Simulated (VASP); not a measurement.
# What PBE and r²SCAN cost for MoTe3

The system is a periodic cell of composition MoTe3. A run at the r²SCAN level (4 atoms, 2×2×2 shifted k mesh) took 63 s in VASP, with 1 MPI rank on an Intel Xeon. Every run below took under five minutes.

Cell: 4 atoms, space group P1, edges of 4.639, 4.579 and 4.665 Å, angles of 89.8°, 88.6° and 91.3°, 24.76 Å³ per atom. Single points with forces and stress, computed with VASP 6.6.1. Settings: plane waves to 520 eV with PAW (Mo_sv, Te); a 2×2×2 shifted k mesh; no spin polarisation. Hardware for each run: 1 MPI rank on an Intel Xeon.

| Method | Gap (eV) | Pressure (GPa) | Largest force (eV/Å) | Wall time |
| --- | --- | --- | --- | --- |
| PBE | 0.29 | 0.0 | 2.684 | 15 s |
| r²SCAN | 0.31 | −0.1 | 3.069 | 63 s |

No ratio is drawn from the two times, since the runs differ in settings. The forces show that the atoms are well away from equilibrium. The time of r²SCAN includes a first step with PBE, which took 14 s.

Each step of the r²SCAN run was launched with `mpirun -np 1 vasp_std > vasp.out`.

Times are wall-clock times, each measured once on a shared host, where other jobs can slow it. Gaps are read on the k mesh, which can miss the band edges. The results hold for the settings shown, and need not be converged.
